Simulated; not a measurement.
# C3H7BSi: results and run times by method

C3H7BSi has 12 atoms, and is taken here as neutral and with spin multiplicity 1. A run at the CCSD(T)/def2-TZVPP level (264 basis functions) needed 2.2 min, on 4 threads of an Arm Neoverse V1. Every run below took under five minutes.

Neighbour distances include: B–Si 2.01 Å, C–C 1.25 to 1.39 Å, B–C 1.73 to 1.75 Å, Si–H 1.49 to 1.50 Å. Single points, run with an electronic-structure code. Hardware for each run: 4 threads of an Arm Neoverse V1.

| Method | Basis | Energy (hartree) | Correlation energy (hartree) | HOMO–LUMO gap (eV) | Dipole (D) | Wall time | Notes |
| --- | --- | --- | --- | --- | --- | --- | --- |
| PBE-D4 | def2-TZVPP (264 functions) | −432.48481 | – | 4.17 | 2.27 | 2.7 s | also forces |
| r²SCAN-D4 | def2-TZVPP (264 functions) | −432.71596 | – | 4.57 | 2.29 | 5.5 s | also forces |
| B3LYP-D4 | def2-TZVPP (264 functions) | −432.87615 | – | 5.84 | 2.31 | 5.5 s | also forces |
| PBE0-D4 | def2-TZVPP (264 functions) | −432.53267 | – | 6.24 | – | 3.1 s |  |
| ωB97X-V | def2-TZVPP (264 functions) | −432.74331 | – | 10.70 | – | 8.5 s |  |
| B2PLYP | def2-TZVPP (264 functions) | −432.56971 | – | – | – | 6.0 s | 9 frozen orbitals |
| MP2 | def2-QZVPP (508 functions) | −432.02912 | −0.77234 | – | – | 25 s | 9 frozen orbitals |
| CCSD(T) | def2-TZVPP (264 functions) | −432.04896 | −0.80738 | – | – | 2.2 min | 9 frozen orbitals |

With matching settings and hardware, r²SCAN-D4/def2-TZVPP took about 2.0 times as long as PBE-D4/def2-TZVPP, and B3LYP-D4/def2-TZVPP about 2.0 times. No ratio to PBE-D4/def2-TZVPP is drawn for the other higher levels, since the runs differ in settings.

The CCSD(T)/def2-TZVPP run was launched with `dft run in.yaml --threads 4 --pin off --events-out ev --progress --plain --max-ram 10444MiB`.

Times are wall-clock times, each measured once on a shared host, where other jobs can slow it. The times of the program are those of a development build of December 2026. Unless noted, its times include a search for a lower state from other starts. The results hold for the settings shown, and need not be converged.
